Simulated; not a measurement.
How long does CCSD(T) take for C4H12AlClN2?

C4H12AlClN2 has 20 atoms, and is taken here as neutral and with spin multiplicity 1. A run at the CCSD(T)/def2-TZVPP level needed 13 s, on one NVIDIA H100 GPU and 4 threads of an AMD EPYC 7R13 (Zen 3). Every run below took under a minute.

Neighbour distances: Al–Cl 2.11 Å, Al–N 1.78 Å, C–N 1.44 Å, C–H 1.10 to 1.11 Å. Single points, run with an electronic-structure code. Settings: def2-TZVPP. Hardware for each run: one NVIDIA H100 GPU and 4 threads of an AMD EPYC 7R13 (Zen 3).

Method     Energy (hartree)  Dipole (D)  Wall time  Notes
PBE-D4     −971.35630        2.06        2.2 s      also forces
r²SCAN-D4  −971.81384        2.11        2.5 s      also forces
B3LYP-D4   −972.10370        2.09        2.3 s      also forces
PBE0-D4    −971.45076        2.11        2.6 s      also forces
ωB97M-V    −971.85503        2.07        2.9 s      also forces
B2PLYP     −971.54197        –           2.6 s
MP2        −970.40744        –           1.9 s
CCSD(T)    −970.54244        –           13 s

No ratio to PBE-D4 is drawn for the higher levels, because of different settings or a GPU on a shared host.

Times are wall-clock times, each measured once on a host shared with other jobs, which makes it rough. Other jobs may have used the GPU too. The times of the program are those of a development build of December 2026. Unless noted, its times include a search for a lower state from other starts. The results hold for the settings shown, and need not be converged.
